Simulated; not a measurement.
# How long does r²SCAN take for ZnBSnH3O?

ZnBSnH3O has 7 atoms, and is taken here as neutral and with spin multiplicity 1. A run at the r²SCAN-D4/def2-SVP level (100 basis functions) took 2.4 s, on 2 threads of an Arm Neoverse V1. Every run below took under a minute.

Neighbour distances include: B–Sn 2.32 Å, Zn–O 1.98 Å, B–O 1.21 Å, Sn–H 1.78 Å. Single points, computed with an electronic-structure code. Each one ran with 2 threads of an Arm Neoverse V1.

| Method | Basis | Energy (hartree) | Wall time | Notes |
| --- | --- | --- | --- | --- |
| r²SCAN-D4 | def2-SVP (100 functions) | −2095.25605 | 2.4 s | no search from other starts; core potential |
| HF | STO-3G (58 functions) | −7820.40614 | 12 s |  |

No ratio is drawn from the two times, since the runs differ in settings.

The r²SCAN-D4/def2-SVP run was launched with `dft run input.yaml --threads 2 --pin off --max-ram 4350MiB --events-out events.jsonl --progress --plain --runs-dir runs`.

Each time is the wall time of a single run on a shared host, where other jobs can slow it. The times of the program are those of a development build of December 2026. Unless noted, its times include a search for a lower state from other starts. The results hold for the settings shown, and need not be converged.
